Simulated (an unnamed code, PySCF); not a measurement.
# C4H4O2 at 4 levels of theory: results, times and hardware

C4H4O2 (SMILES O=C1CCC1=O) has 10 atoms, and is taken here as neutral and with spin multiplicity 1. A run at the CCSD(T)/def2-SVP level (104 basis functions) finished in 14 s in the unnamed code, on 2 threads of an Intel Xeon at 2.7 GHz.

Neighbour distances: C–O 1.19 Å, C–C 1.55 to 1.58 Å, C–H 1.10 Å. Single points, run with the unnamed code. Each run used 2 threads of an Intel Xeon at 2.7 GHz.

| Method | Basis | Energy (hartree) | Correlation energy (hartree) | Wall time | Notes |
| --- | --- | --- | --- | --- | --- |
| MP2 | def2-TZVPP (242 functions) | −304.68799 | −1.08863 | 6.6 s | 6 frozen orbitals |
| CCSD(T) | def2-SVP (104 functions) | −304.19161 | −0.94832 | 14 s | 6 frozen orbitals |

No cost ratio is given, since the runs differ in settings.

Another geometry was used too. Neighbour distances: C–O 1.19 Å, C–C 1.54 to 1.57 Å, C–H 1.10 Å. NMR calculation, computed with PySCF 2.14.0 (with in-house routines). Settings: pcSseg-1 (122 functions); density fitting; PBE0. Result: mean C shielding 56.2 ppm, mean H shielding 28.44 ppm, HOMO–LUMO gap 4.41 eV.

Another geometry was used too. Neighbour distances: C–O 1.19 Å, C–C 1.52 to 1.54 Å, C–H 1.09 Å. Single point, run with the unnamed code. Settings: def2-SVP (104 functions); no search from other starts. r²SCAN-D4 took 2.0 s on 2 threads of an Intel Xeon at 2.7 GHz. Result: energy −304.83819 hartree.

The CCSD(T)/def2-SVP run was launched with `dft run input.yaml --threads 2 --pin off --max-ram 4350MiB --events-out events.jsonl --progress --plain --runs-dir runs`.

Times are wall-clock times, each measured once on a shared host, where other jobs can slow it. The times of the unnamed code are those of a development build of December 2026. Unless noted, its times include a search for a lower state from other starts. The results hold for the settings shown, and need not be converged.
